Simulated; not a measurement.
# What r²SCAN and CCSD(T) cost for InSiH2S

InSiH2S (SMILES [SiH2]=[S+][In]) has 5 atoms, and is taken here with a charge of +1 and with spin multiplicity 1. A run at the CCSD(T)/def2-TZVPP level (162 basis functions) needed 42 s, on 1 thread of an Intel Xeon Platinum 8259CL (Cascade Lake). Every run below took under a minute.

Neighbour distances: In–S 2.90 Å, Si–S 1.99 Å, Si–H 1.48 Å. Single points, computed with an electronic-structure code. Settings: core potential. Hardware for each run: 1 thread of an Intel Xeon Platinum 8259CL (Cascade Lake).

| Method | Basis | Energy (hartree) | Correlation energy (hartree) | HOMO–LUMO gap (eV) | Wall time | Notes |
| --- | --- | --- | --- | --- | --- | --- |
| PBE0 | def2-TZVPD (163 functions) | −878.58611 | – | 4.72 | 10 s | also forces |
| CCSD(T) | def2-TZVPP (162 functions) | −877.27778 | −0.57963 | – | 42 s | 14 frozen orbitals |

No cost ratio is given, since the runs differ in settings.

Another geometry was used too. Neighbour distances: In–S 2.77 Å, Si–S 2.01 Å, Si–H 1.45 Å. Single point, computed with an electronic-structure code. Settings: def2-SVP (72 functions); no search from other starts; core potential. r²SCAN-D4 took 1.8 s on 1 thread of an Intel Xeon Platinum 8259CL (Cascade Lake). Result: energy −878.61312 hartree, HOMO–LUMO gap 3.08 eV.

The CCSD(T)/def2-TZVPP run was launched with `dft run input.yaml --threads 1 --pin off --max-ram 2610MiB --events-out events.jsonl --progress --plain --runs-dir runs`.

Each time is the wall time of a single run on a shared host, where other jobs can slow it. The program was a development build of December 2026, and later builds may differ in speed. Unless noted, its times include a search for a lower state from other starts. Results belong to these settings; their convergence is not shown here.
